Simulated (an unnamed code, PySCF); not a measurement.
C3H4BF at 10 levels of theory: results, times and hardware

C3H4BF (SMILES C#CB(C)F) has 9 atoms, and is taken here as neutral and with spin multiplicity 1. A run at the CCSD(T)/def2-TZVPP level (211 basis functions) finished in 49 s in the unnamed code, on 8 threads of an Arm Neoverse N1.

Neighbour distances: B–F 1.33 Å, C–C 1.22 Å, B–C 1.51 to 1.57 Å, C–H 1.04 to 1.09 Å. The geometry need not be a minimum. Single points, computed with the unnamed code. Settings: def2-TZVPP (211 functions). Each one ran with 8 threads of an Arm Neoverse N1.

Method     Energy (hartree)  Correlation energy (hartree)  HOMO–LUMO gap (eV)  Dipole (D)  Wall time  Notes
PBE-D4     −241.22971        –                             –                   1.45        1.5 s      also forces
revPBE-D4  −241.46307        –                             –                   1.42        1.5 s      also forces
r²SCAN-D4  −241.39222        –                             –                   1.52        3.0 s      also forces
B3LYP-D4   −241.54352        –                             –                   1.55        2.3 s      also forces
PBE0-D4    −241.24630        –                             6.80                1.56        2.4 s      also forces
ωB97M-V    −241.43531        –                             –                   1.52        6.0 s      also forces
CCSD(T)    −241.04707        −0.87620                      –                   –           49 s       5 frozen orbitals

With matching settings and hardware, r²SCAN-D4 took about 2.0 times as long as PBE-D4, and ωB97M-V about 4.0 times. No ratio to PBE-D4 is drawn for CCSD(T), since the runs differ in settings.

Another geometry was used too. Neighbour distances: B–F 1.33 Å, C–C 1.21 Å, B–C 1.53 to 1.56 Å, C–H 1.07 to 1.10 Å. Single points with forces, run with PySCF 2.14.0. Settings: def2-SVP (90 functions). Each run used 1 thread of an Intel Xeon at 2.5 GHz (Skylake/Cascade Lake).

Method  Energy (hartree)  HOMO–LUMO gap (eV)  Dipole (D)
SVWN5   −239.23539        4.75                1.53
HF      −239.89061        13.71               1.81
PBE0    −240.96722        7.07                1.59

The CCSD(T)/def2-TZVPP run was launched with:
    dft run in.yaml --threads 8 --pin off --events-out ev --progress --plain --max-ram 10444MiB

Times are wall-clock times, each measured once on a shared host, where other jobs can slow it. The unnamed code was a development build of December 2026, and later builds may differ in speed. Unless noted, its times include a search for a lower state from other starts. Results belong to these settings; their convergence is not shown here.
